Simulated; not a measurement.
# Li63Se32: results and run times by method

The system is a supercell of composition Li63Se32 with a charge of −1 per cell. A run at the HSE06 level (95 atoms, 1×1×1 shifted k mesh) finished in 35 s, on one NVIDIA GB200 GPU and 8 threads of an Arm Neoverse V2. Every run below took under a minute.

Cell: 95 atoms, edges of 11.895 Å, angles of 90°, 17.71 Å³ per atom. Single point with forces, populations and analysis of states, computed with an electronic-structure code. Settings: plane waves to 420 eV with PAW; a 1×1×1 shifted k mesh; no spin polarisation; symmetry off. HSE06 took 35 s on one NVIDIA GB200 GPU and 8 threads of an Arm Neoverse V2. Result: gap 4.38 eV, largest force 0.032 eV/Å.

Starting cell: 95 atoms, edges of 11.895 Å, angles of 90°, 17.71 Å³ per atom. Its atoms' positions may differ from those above. Relaxation of the atoms, run with an electronic-structure code. Further output: populations. Settings: plane waves to 420 eV with PAW; a 1×1×1 shifted k mesh; no spin polarisation; symmetry off. PBEsol took 3.6 s on one NVIDIA GB200 GPU and 8 threads of an Arm Neoverse V2. Result: gap 3.37 eV.

The HSE06 run was launched with `dft run in.yaml --threads 8 --pin off --max-ram 118750MiB --runs-dir r --events-out ev --progress --plain --backend cuda --devices 0, --max-vram 170GiB`.

Times are wall-clock times, each measured once on a host shared with other jobs, which makes it rough. Other jobs may have used the GPU too. The program was a development build of December 2026, and later builds may differ in speed. Gaps lie between the cell's highest filled and lowest empty level on the k mesh. The results hold for the settings shown, and need not be converged.
